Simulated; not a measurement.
# Ba8P5Br at 4 levels of theory: results, times and hardware

The system is a crystal of composition Ba8P5Br. A run at the HSE06 level (14 atoms, 2×2×2 k mesh) took 61 s, on one NVIDIA H100 GPU and 2 threads of an AMD EPYC 7R13 (Zen 3). Every run below took under five minutes.

Cell: 14 atoms, space group I-4, edges of 8.529 Å, angles of 109.3°, 109.3° and 109.8°, 34.12 Å³ per atom. Single points with forces, stress and bands on a path, run with an electronic-structure code. Settings: no spin polarisation. Each run used one NVIDIA H100 GPU and 2 threads of an AMD EPYC 7R13 (Zen 3).
- PBE (plane waves to 420 eV with PAW; 4×4×4 mesh; also fields on a grid): 11 s; gap 1.18 eV, pressure 0.1 GPa, largest force 0.066 eV/Å
- r²SCAN (plane waves to 500 eV with PAW; 4×4×4 mesh; also fields on a grid): 8.8 s; gap 1.46 eV, pressure 0.0 GPa, largest force 0.005 eV/Å
- HSE06 (plane waves to 420 eV with PAW; 2×2×2 mesh): 61 s; gap 1.81 eV, pressure −0.2 GPa, largest force 0.084 eV/Å
- PBE0 (plane waves to 420 eV with PAW; 2×2×2 mesh; also fields on a grid): 87 s; gap 2.47 eV, pressure −0.2 GPa, largest force 0.082 eV/Å

No ratio to PBE is drawn for r²SCAN, HSE06 or PBE0, since the runs differ in settings.

Starting cell: 14 atoms, space group I-4, edges of 8.551 Å, angles of 109.3°, 109.3° and 109.7°, 34.38 Å³ per atom. Relaxation of cell and atoms, computed with an electronic-structure code. Settings: plane waves to 500 eV with PAW; a 4×4×4 k mesh; no spin polarisation. r²SCAN took 24 s on one NVIDIA H100 GPU and 2 threads of an AMD EPYC 7R13 (Zen 3). Result: relaxed volume 34.12 Å³/atom, gap 1.46 eV.

Each time is the wall time of a single run on a shared host, where other jobs can slow it. Other jobs may have used the GPU too. The program was a development build of December 2026, and later builds may differ in speed. Gaps are read on the k mesh, which can miss the band edges. The results hold for the settings shown, and need not be converged.
